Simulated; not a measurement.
# Timings for LiSiHOF: r²SCAN, CCSD(T) and more

LiSiHOF (SMILES [Li][O][SiH+]F) has 5 atoms, and is taken here with a charge of +1 and with spin multiplicity 1. A run at the CCSD(T)/def2-TZVPP level (137 basis functions) took 43 s, on 1 thread of an AMD EPYC (Zen 3). Every run below took under a minute.

Neighbour distances: Si–F 1.60 Å, Si–O 1.56 Å, Li–O 1.74 Å, Si–H 1.48 Å. Single points, run with an electronic-structure code. Each one ran with 1 thread of an AMD EPYC (Zen 3).
- PBE0 (def2-TZVPD, 149 functions; also forces): 9.0 s; energy −472.35299 hartree, HOMO–LUMO gap 8.06 eV
- CCSD(T) (def2-TZVPP, 137 functions; 7 frozen orbitals): 43 s; energy −471.94118 hartree, correlation energy −0.65524 hartree

No cost ratio is given, since the runs differ in settings.

Another geometry was used too. Neighbour distances: Si–F 1.57 Å, Si–O 1.52 Å, Li–O 1.74 Å, Si–H 1.43 Å. Single point, computed with an electronic-structure code. Settings: def2-SVP (60 functions); no search from other starts. r²SCAN-D4 took 3.9 s on 1 thread of an AMD EPYC (Zen 3). Result: energy −472.22883 hartree.

The CCSD(T)/def2-TZVPP run was launched with `dft run input.yaml --threads 1 --pin off --max-ram 2610MiB --events-out events.jsonl --progress --plain --runs-dir runs`.

Each time is the wall time of a single run on a shared host, where other jobs can slow it. The program was a development build of December 2026, and later builds may differ in speed. Unless noted, its times include a search for a lower state from other starts. Results belong to these settings; their convergence is not shown here.
